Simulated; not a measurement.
# C2H6FNSi at 11 levels of theory: results, times and hardware

C2H6FNSi (SMILES NC=C(F)[SiH3]) has 11 atoms, and is taken here as neutral and with spin multiplicity 1. A run at the CCSD(T)/def2-TZVPP level (250 basis functions) needed 2.2 min, on 4 threads of an Arm Neoverse V2. Every run below took under five minutes.

Neighbour distances include: Si–C 1.85 Å, C–F 1.37 Å, C–N 1.37 Å, C–C 1.34 Å. Single points, computed with an electronic-structure code. Each run used 4 threads of an Arm Neoverse V2.

| Method | Basis | Energy (hartree) | Correlation energy (hartree) | HOMO–LUMO gap (eV) | Dipole (D) | Wall time | Notes |
| --- | --- | --- | --- | --- | --- | --- | --- |
| LDA | def2-TZVPP (250 functions) | −521.00329 | – | 4.49 | – | 1.1 s |  |
| revPBE-D4 | def2-TZVPP (250 functions) | −523.87819 | – | 4.54 | – | 1.9 s |  |
| B97M-V | def2-TZVPP (250 functions) | −523.86903 | – | 5.02 | – | 7.5 s |  |
| r²SCAN-D4 | def2-TZVPP (250 functions) | −523.84276 | – | 4.94 | 2.71 | 4.1 s | also forces |
| HSE06-D4 | def2-TZVPP (250 functions) | −523.59691 | – | 5.85 | – | 2.5 s |  |
| PBE0-D4 | def2-TZVPP (250 functions) | −523.61545 | – | 6.63 | – | 2.4 s |  |
| r²SCAN0-D4 | def2-TZVPP (250 functions) | −523.80815 | – | 6.90 | – | 3.9 s |  |
| PBE-QIDH | def2-TZVPP (250 functions) | −523.48845 | – | – | – | 4.3 s | 9 frozen orbitals |
| MP2 | def2-QZVPP (478 functions) | −523.12100 | −0.97362 | – | – | 19 s | 9 frozen orbitals |
| RPA@PBE | def2-TZVPP (250 functions) | −523.54227 | −1.47843 | – | – | 4.3 s | 9 frozen orbitals |
| CCSD(T) | def2-TZVPP (250 functions) | −523.10795 | −0.98039 | – | – | 2.2 min | 9 frozen orbitals |

With matching settings and hardware, PBE-QIDH/def2-TZVPP took about 3.9 times as long as LDA/def2-TZVPP, RPA@PBE/def2-TZVPP about 3.9 times and CCSD(T)/def2-TZVPP about 120 times. No ratio to LDA/def2-TZVPP is drawn for r²SCAN-D4/def2-TZVPP or MP2/def2-QZVPP, since the runs differ in settings.

The CCSD(T)/def2-TZVPP run was launched with `dft run in.yaml --threads 4 --pin off --events-out ev --progress --plain --max-ram 10444MiB`.

Each time is the wall time of a single run on a shared host, where other jobs can slow it. The program was a development build of December 2026, and later builds may differ in speed. Unless noted, its times include a search for a lower state from other starts. The results hold for the settings shown, and need not be converged.
